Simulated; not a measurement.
# GaSiNH8: results and run times by method

GaSiNH8 has 11 atoms, and is taken here as neutral and with spin multiplicity 1. A geometry optimisation at the B3LYP/def2-SVP level (104 basis functions) took 47 s, on 2 threads of an Arm Neoverse V2. Every run below took under a minute.

Neighbour distances at the start: Si–N 1.76 Å, Ga–H 1.57 to 1.58 Å, Si–H 1.49 to 1.51 Å, N–H 1.02 to 1.04 Å. No bond of normal length joins GaH3 and SiNH5, which come within 1.87 Å. Geometry optimisation, computed with an electronic-structure code. Settings: def2-SVP (104 functions). B3LYP took 47 s on 2 threads of an Arm Neoverse V2. Result: energy −2273.60867 hartree, dipole 4.58 D.

Neighbour distances at the start: Si–N 1.76 Å, Ga–H 1.58 Å, Si–H 1.50 to 1.51 Å, N–H 1.02 to 1.04 Å. No bond of normal length joins GaH3 and SiNH5, which come within 1.87 Å. Geometry optimisation, computed with an electronic-structure code. Settings: def2-SVP (104 functions). PBE took 11 s on 2 threads of an Intel Xeon Platinum 8559C (Emerald Rapids). Result: energy −2272.99531 hartree, dipole 4.53 D.

The B3LYP run was launched with `dft run input.yaml --threads 2 --pin off --max-ram 3072MiB --backend cpu --events-out ev --progress --plain --runs-dir out`.

Each time is the wall time of a single run on a shared host, where other jobs can slow it. The times of the program are those of a development build of December 2026. Unless noted, its times include a search for a lower state from other starts. Results belong to these settings; their convergence is not shown here.
